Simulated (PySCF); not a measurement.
# What PW91 and PBE0 cost for C5H7FO2

C5H7FO2 (SMILES CC(C)=C(F)OC=O) has 15 atoms, and is taken here as neutral and with spin multiplicity 1. An NMR calculation at the PBE0/pcSseg-1 level (171 basis functions) needed 23 s in PySCF, on 1 thread of an Arm Neoverse V2.

Neighbour distances: C–F 1.35 Å, C–O 1.19 to 1.38 Å, C–C 1.33 to 1.50 Å, C–H 1.09 to 1.10 Å. NMR calculations, computed with PySCF 2.14.0 (with in-house routines). Settings: density fitting. Each run used 1 thread of an Arm Neoverse V2.

| Method | Basis | Mean C shielding (ppm) | Mean H shielding (ppm) | HOMO–LUMO gap (eV) | Wall time | Notes |
| --- | --- | --- | --- | --- | --- | --- |
| PW91 | 6-31G (86 functions) | 110.8 | 30.16 | 4.20 | 15 s |  |
| PBE0 | pcSseg-1 (171 functions) | 94.3 | 29.07 | 6.67 | 23 s | also field gradients |

No ratio is drawn from the two times, since the runs differ in settings.

Times are wall-clock times, each measured once on a shared host, where other jobs can slow it. The results hold for the settings shown, and need not be converged.
